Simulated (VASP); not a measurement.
# Timings for LaAu2B2: PBE and HSE06

The system is a crystal of composition LaAu2B2. A run at the HSE06 level (5 atoms, 3×3×3 k mesh) took 11 min in VASP, with 1 MPI rank on an Intel Xeon.

Cell: 5 atoms, space group I4/mmm, edges of 4.085, 4.085 and 5.597 Å, angles of 68.6°, 68.6° and 90°, 16.00 Å³ per atom. Single points with forces and stress, computed with VASP 6.6.1. Settings: no spin polarisation.

| Method | Basis | k mesh | Gap (eV) | Pressure (GPa) | Largest force (eV/Å) | Wall time | Hardware | Notes |
| --- | --- | --- | --- | --- | --- | --- | --- | --- |
| PBE | PAW (Au, B, La), 500 eV | 9×9×9 | none | 1.1 | 1.502 | 2.2 min | 1 MPI rank, AMD EPYC (Zen 5) | also fields on a grid |
| HSE06 | PAW (Au, B, La), 420 eV | 3×3×3 | none | −1.8 | 1.622 | 11 min | 1 MPI rank, Intel Xeon |  |

No ratio is drawn from the two times, since the runs differ in hardware and settings. The forces show that the atoms are well away from equilibrium. The time of HSE06 includes a first step with PBE, which took 15 s.

Each step of the HSE06 run was launched with `mpirun -np 1 vasp_std > vasp.out`.

Each time is the wall time of a single run on a host shared with other jobs, which makes it rough. The 3×3×3 mesh is coarse, and a denser one would cost more. Results belong to these settings; their convergence is not shown here.
